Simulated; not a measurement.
# How long does PBE0 take for C47H27F3O?

C47H27F3O (SMILES COc1ccc(-c2ccc(C#Cc3ccc(C#Cc4ccc(C#Cc5ccc(C#Cc6ccc(C(F)=C(F)F)cc6)cc5)cc4)cc3)cc2)cc1) has 78 atoms, and is taken here as neutral and with spin multiplicity 3, which need not be its ground state. A run at the PBE0-D4/def2-SVP level (849 basis functions) finished in 32 s, on one NVIDIA H100 GPU and 5 threads of an AMD EPYC 7R13 (Zen 3). Every run below took under a minute.

Neighbour distances: C–F 1.31 to 1.35 Å, C–O 1.35 to 1.41 Å, C–C 1.23 to 1.48 Å, C–H 1.09 to 1.11 Å. Single points, computed with an electronic-structure code. Settings: def2-SVP (849 functions); unrestricted; no search from other starts; density fitting. Hardware for each run: one NVIDIA H100 GPU and 5 threads of an AMD EPYC 7R13 (Zen 3).
- PBE-D4 (started from an earlier run): 18 s; energy −2177.62740 hartree
- PBE0-D4: 32 s; energy −2177.72554 hartree

No cost ratio is given, since the runs differ in settings.

The PBE0-D4 run was launched with `dft run in.yaml --threads 5 --pin off --events-out ev --progress --plain --max-ram 66560MiB --backend cuda --devices 0, --max-vram 37GiB`.

Each time is the wall time of a single run on a host shared with other jobs, which makes it rough. Other jobs may have used the GPU too. The times of the program are those of a development build of December 2026. The results hold for the settings shown, and need not be converged.
